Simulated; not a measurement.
# What PBEsol and HSE06 cost for Sc3Al13N16

The system is a periodic cell of composition Sc3Al13N16. A run at the HSE06 level (96 atoms, 1×1×1 k mesh) finished in 60 s, on one NVIDIA H100 GPU and 2 threads of an AMD EPYC 7R13 (Zen 3).

Cell: 96 atoms, space group P1, edges of 9.598, 11.081 and 9.994 Å, angles of 90°, 11.07 Å³ per atom. Single point with forces, populations, fields on a grid and analysis of states, run with an electronic-structure code. Settings: plane waves to 420 eV with PAW; a 1×1×1 k mesh; no spin polarisation. HSE06 took 60 s on one NVIDIA H100 GPU and 2 threads of an AMD EPYC 7R13 (Zen 3). Result: gap 5.19 eV, largest force 0.192 eV/Å.

Starting cell: 96 atoms, space group P1, edges of 9.671, 11.167 and 9.766 Å, angles of 90°, 10.99 Å³ per atom. Relaxation of the atoms and part of the cell, run with an electronic-structure code. Further output: populations and fields on a grid. Settings: plane waves to 420 eV with PAW; a 1×1×1 shifted k mesh; no spin polarisation; symmetry off. PBEsol took 44 s on one NVIDIA H100 GPU and 2 threads of an AMD EPYC 7R13 (Zen 3). Result: relaxed volume 11.07 Å³/atom, gap 3.88 eV.

The HSE06 run was launched with `dft run in.yaml --threads 2 --pin off --max-ram 19000MiB --runs-dir r --events-out ev --progress --plain --backend cuda --devices 0, --max-vram 18GiB`.

Times are wall-clock times, each measured once on a host shared with other jobs, which makes it rough. Other jobs may have used the GPU too. The program was a development build of December 2026, and later builds may differ in speed. Gaps are read on the k mesh, which can miss the band edges. The results hold for the settings shown, and need not be converged.
